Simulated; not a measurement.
# What HF and r²SCAN cost for C5H7BrF2

C5H7BrF2 (SMILES C=C(CBr)CC(F)F) has 15 atoms, and is taken here as neutral and with spin multiplicity 1. A run at the r²SCAN-D4/def2-SVP level (165 basis functions) took 2.3 s, on 4 threads of an Arm Neoverse V2. Every run below took under ten seconds.

Neighbour distances: C–Br 1.97 Å, C–F 1.35 to 1.36 Å, C–C 1.32 to 1.53 Å, C–H 1.08 to 1.10 Å. Single points, run with an electronic-structure code. Each one ran with 4 threads of an Arm Neoverse V2.
- r²SCAN-D4 (def2-SVP, 165 functions; no search from other starts): 2.3 s; energy −2967.75355 hartree
- HF (STO-3G, 60 functions): 0.24 s; energy −2931.81669 hartree

No cost ratio is given, since the runs differ in settings.

The r²SCAN-D4/def2-SVP run was launched with `dft run input.yaml --threads 4 --pin off --max-ram 7830MiB --events-out events.jsonl --progress --plain --runs-dir runs`.

Each time is the wall time of a single run on a shared host, where other jobs can slow it. The times of the program are those of a development build of December 2026. Unless noted, its times include a search for a lower state from other starts. Results belong to these settings; their convergence is not shown here.
